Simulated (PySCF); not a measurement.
# What BP86 and PBE0 cost for C7H8O2

C7H8O2 (SMILES C#CC(=CC)OCC=O) has 17 atoms, and is taken here as neutral and with spin multiplicity 1. An NMR calculation at the PBE0/pcSseg-1 level (193 basis functions) needed 24 s in PySCF, on 1 thread of an Arm Neoverse V2.

Neighbour distances: C–O 1.20 to 1.40 Å, C–C 1.20 to 1.51 Å, C–H 1.05 to 1.11 Å. NMR calculations with field gradients, run with PySCF 2.14.0 (with in-house routines). Settings: density fitting. Hardware for each run: 1 thread of an Arm Neoverse V2.

| Method | Basis | Mean C shielding (ppm) | Mean H shielding (ppm) | HOMO–LUMO gap (eV) | Wall time | Notes |
| --- | --- | --- | --- | --- | --- | --- |
| BP86 | 6-311G** (210 functions) | 81.3 | 27.65 | 3.28 | 42 s | also a triplet excitation |
| PW91 | pcSseg-1 (193 functions) | 74.9 | 27.25 | 3.24 | 27 s | also a triplet excitation |
| PBE0 | pcSseg-1 (193 functions) | 80.0 | 27.37 | 5.51 | 24 s |  |

No ratio to BP86/6-311G** is drawn for PBE0/pcSseg-1, since the runs differ in settings.

Each time is the wall time of a single run on a host shared with other jobs, which makes it rough. Results belong to these settings; their convergence is not shown here.
